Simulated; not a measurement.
CuGeNH2O: results and run times by method

CuGeNH2O (SMILES [NH2+]=[Ge-][O][Cu]) has 6 atoms, and is taken here as neutral and with spin multiplicity 1. A run at the r²SCAN-D4/def2-SVP level (101 basis functions) took 1.6 s, on 2 threads of an Arm Neoverse V2. Every run below took under ten seconds.

Neighbour distances: Ge–O 1.72 Å, Ge–N 1.85 Å, Cu–O 1.73 Å, N–H 1.01 Å. Single points, run with an electronic-structure code. Each one ran with 2 threads of an Arm Neoverse V2.

Method     Basis                     Energy (hartree)  Wall time  Notes
r²SCAN-D4  def2-SVP (101 functions)  −3848.03860       1.6 s      no search from other starts
HF         STO-3G (48 functions)     −3800.88546       3.6 s

No ratio is drawn from the two times, since the runs differ in settings.

The r²SCAN-D4/def2-SVP run was launched with:
    dft run input.yaml --threads 2 --pin off --max-ram 4350MiB --events-out events.jsonl --progress --plain --runs-dir runs

Times are wall-clock times, each measured once on a shared host, where other jobs can slow it. The times of the program are those of a development build of December 2026. Unless noted, its times include a search for a lower state from other starts. The results hold for the settings shown, and need not be converged.
